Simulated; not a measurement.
# HfH2SeOCl2 at 8 levels of theory: results, times and hardware

HfH2SeOCl2 (SMILES [OH][Hf]([Cl])([Cl])[SeH]) has 7 atoms, and is taken here as neutral and with spin multiplicity 1. A run at the CCSD(T)/def2-TZVPP level (247 basis functions) finished in 3.6 s, on one NVIDIA H100 GPU and 2 threads of an AMD EPYC 7R13 (Zen 3). Every run below took under a minute.

Neighbour distances include: Hf–Se 2.57 Å, Hf–Cl 2.34 Å, Hf–O 1.88 Å, Se–H 1.47 Å. Single points, computed with an electronic-structure code. Settings: core potential.

| Method | Basis | Energy (hartree) | Correlation energy (hartree) | HOMO–LUMO gap (eV) | Dipole (D) | Wall time | Hardware | Notes |
| --- | --- | --- | --- | --- | --- | --- | --- | --- |
| PBE-D4 | def2-TZVPP (247 functions) | −3445.96833 | – | 3.93 | 3.14 | 5.5 s | 2 threads, AMD EPYC 7R13 (Zen 3) | also forces |
| r²SCAN-D4 | def2-TZVPP (247 functions) | −3446.67997 | – | 4.39 | 3.25 | 10 s | 2 threads, AMD EPYC 7R13 (Zen 3) | also forces |
| B3LYP-D4 | def2-TZVPP (247 functions) | −3446.85172 | – | 5.41 | 3.15 | 11 s | 2 threads, AMD EPYC 7R13 (Zen 3) | also forces |
| PBE0-D4 | def2-TZVPP (247 functions) | −3446.08404 | – | 5.86 | – | 7.0 s | 2 threads, AMD EPYC 7R13 (Zen 3) |  |
| ωB97M-V | def2-TZVPP (247 functions) | −3446.47706 | – | 9.93 | 3.23 | 24 s | 2 threads, AMD EPYC 7R13 (Zen 3) | also forces |
| B2PLYP | def2-TZVPP (247 functions) | −3445.97171 | – | – | – | 13 s | 2 threads, AMD EPYC 7R13 (Zen 3) | 20 frozen orbitals |
| MP2 | def2-QZVPP (427 functions) | −3444.41519 | −1.62088 | – | – | 4.0 s | 1 × NVIDIA H100 + 2 threads, AMD EPYC 7R13 (Zen 3) | 20 frozen orbitals |
| CCSD(T) | def2-TZVPP (247 functions) | −3444.00894 | −1.29139 | – | – | 3.6 s | 1 × NVIDIA H100 + 2 threads, AMD EPYC 7R13 (Zen 3) | 20 frozen orbitals |

At the same numerical settings on the same kind of machine, ωB97M-V/def2-TZVPP took about 2.4 times as long as r²SCAN-D4/def2-TZVPP. No ratio to r²SCAN-D4/def2-TZVPP is drawn for some of the others, since the runs differ in hardware or settings.

The CCSD(T)/def2-TZVPP run was launched with `dft run in.yaml --threads 2 --pin off --events-out ev --progress --plain --max-ram 22528MiB --backend cuda --devices 0, --max-vram 18GiB`.

Each time is the wall time of a single run on a host shared with other jobs, which makes it rough. Other jobs may have used the GPU too. The times of the program are those of a development build of December 2026. Unless noted, its times include a search for a lower state from other starts. Results belong to these settings; their convergence is not shown here.
